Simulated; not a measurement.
# How long does HSE06 take for Zr8NO16?

The system is a supercell of composition Zr8NO16 with a charge of −1 per cell. A run at the HSE06 level (25 atoms, 1×1×1 shifted k mesh) took 5.0 s, on 8 threads of an AMD EPYC 9R45 (Zen 5), building on an earlier run.

Cell: 25 atoms, edges of 7.358 Å, angles of 121°, 121° and 88.2°, 11.08 Å³ per atom. Single points with forces, run with an electronic-structure code. Settings: a 1×1×1 shifted k mesh; no spin polarisation. Hardware for each run: 8 threads of an AMD EPYC 9R45 (Zen 5).
- PBE (plane waves to 550 eV with PAW (an earlier set)): 0.95 s; gap 3.12 eV, largest force 0.014 eV/Å
- r²SCAN (plane waves to 500 eV with PAW (an earlier set)): 1.3 s; gap 3.51 eV, largest force 0.097 eV/Å
- HSE06 (plane waves to 420 eV with PAW (an earlier set); started from an earlier run; also populations and analysis of states): 5.0 s; gap 4.60 eV, largest force 0.556 eV/Å

No ratio to PBE is drawn for r²SCAN or HSE06, since the runs differ in settings.

The HSE06 run was launched with `dft run input.yaml --threads 8 --pin off --max-ram 18841MiB --backend cpu --events-out ev --progress --plain --runs-dir out`.

Times are wall-clock times, each measured once on a shared host, where other jobs can slow it. The program was a development build of December 2026, and later builds may differ in speed. Gaps lie between the cell's highest filled and lowest empty level on the k mesh. The 1×1×1 mesh is coarse, and a denser one would cost more. The results hold for the settings shown, and need not be converged.
